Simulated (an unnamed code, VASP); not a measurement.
# Hf6: PBE and r²SCAN

The system is an interface cell of composition Hf6. A relaxation of the atoms and part of the cell at the r²SCAN level (6 atoms, 18×18×6 k mesh) finished in 2.4 min in the unnamed code, on 4 threads of an Intel Xeon 6975P-C (Granite Rapids).

Starting cell: 6 atoms, edges of 3.198, 3.198 and 15.134 Å, angles of 90°, 90° and 120°. Relaxation of the atoms and part of the cell, computed with the unnamed code. Settings: plane waves to 500 eV with PAW (an earlier set); an 18×18×6 k mesh; no spin polarisation. r²SCAN took 2.4 min on 4 threads of an Intel Xeon 6975P-C (Granite Rapids). Result: no gap.

Another structure of this composition: 6 atoms, edges of 3.207, 3.207 and 15.416 Å, angles of 90°, 90° and 120°. Single point with forces, stress and fields on a grid, run with VASP 6.6.1. Settings: plane waves to 400 eV with PAW (Hf_pv); an 18×18×6 k mesh; no spin polarisation; PBE. Result: no gap.

The r²SCAN run was launched with `dft run input.yaml --threads 4 --pin off --max-ram 10240MiB --backend cpu --events-out ev --progress --plain --runs-dir out`.

Each time is the wall time of a single run on a host shared with other jobs, which makes it rough. The unnamed code was a development build of December 2026, and later builds may differ in speed. Results belong to these settings; their convergence is not shown here.
